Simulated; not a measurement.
# C4H5F3OS at 3 levels of theory: results, times and hardware

C4H5F3OS (SMILES FCCC(=S)OC(F)F) has 14 atoms, and is taken here as neutral and with spin multiplicity 1. A run at the CCSD(T)/def2-SVP level (155 basis functions) finished in 72 s, on 4 threads of an Arm Neoverse V1. Every run below took under five minutes.

Neighbour distances include: C–S 1.63 Å, C–F 1.34 to 1.38 Å, C–O 1.35 to 1.39 Å, C–C 1.51 to 1.52 Å. Single points, computed with an electronic-structure code. Each one ran with 4 threads of an Arm Neoverse V1.

| Method | Basis | Energy (hartree) | Correlation energy (hartree) | Wall time | Notes |
| --- | --- | --- | --- | --- | --- |
| MP2 | def2-TZVPP (360 functions) | −927.11436 | −1.80011 | 13 s | 13 frozen orbitals |
| CCSD(T) | def2-SVP (155 functions) | −926.02657 | −1.48930 | 72 s | 13 frozen orbitals |

No ratio is drawn from the two times, since the runs differ in settings.

Another geometry was used too. Neighbour distances include: C–S 1.62 Å, C–F 1.33 to 1.37 Å, C–O 1.35 to 1.37 Å, C–C 1.50 to 1.53 Å. Single point, run with an electronic-structure code. Settings: def2-SVP (155 functions); no search from other starts. r²SCAN-D4 took 2.3 s on 4 threads of an Arm Neoverse V1. Result: energy −927.55388 hartree.

The CCSD(T)/def2-SVP run was launched with `dft run input.yaml --threads 4 --pin off --max-ram 7830MiB --events-out events.jsonl --progress --plain --runs-dir runs`.

Times are wall-clock times, each measured once on a shared host, where other jobs can slow it. The times of the program are those of a development build of December 2026. Unless noted, its times include a search for a lower state from other starts. The results hold for the settings shown, and need not be converged.
